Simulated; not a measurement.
# The cost of calculations on LiSi15C16H

The system is a supercell of composition LiSi15C16H. A run at the HSE06 level (33 atoms, 1×1×1 shifted k mesh) needed 13 s, on 8 threads of an Arm Neoverse V2, building on an earlier run. Every run below took under a minute.

Cell: 33 atoms, edges of 6.188, 6.188 and 10.129 Å, angles of 90°, 90° and 120°, 10.18 Å³ per atom. Single points with forces, run with an electronic-structure code. Settings: a 1×1×1 shifted k mesh; no spin polarisation. Each one ran with 8 threads of an Arm Neoverse V2.

| Method | Basis | Gap (eV) | Largest force (eV/Å) | Wall time | Notes |
| --- | --- | --- | --- | --- | --- |
| PBE | PAW (an earlier set), 550 eV | 0.52 | 0.020 | 2.2 s |  |
| r²SCAN | PAW (an earlier set), 500 eV | 0.57 | 0.411 | 3.4 s |  |
| HSE06 | PAW (an earlier set), 420 eV | – | 0.331 | 13 s | started from an earlier run; also populations and analysis of states |

No ratio to PBE is drawn for r²SCAN or HSE06, since the runs differ in settings. At one k point in this cell, the results of HSE06 may be off.

The HSE06 run was launched with `dft run input.yaml --threads 8 --pin off --max-ram 19783MiB --backend cpu --events-out ev --progress --plain --runs-dir out`.

Times are wall-clock times, each measured once on a shared host, where other jobs can slow it. The program was a development build of December 2026, and later builds may differ in speed. Gaps lie between the cell's highest filled and lowest empty level on the k mesh. The 1×1×1 mesh is coarse, and a denser one would cost more. The results hold for the settings shown, and need not be converged.
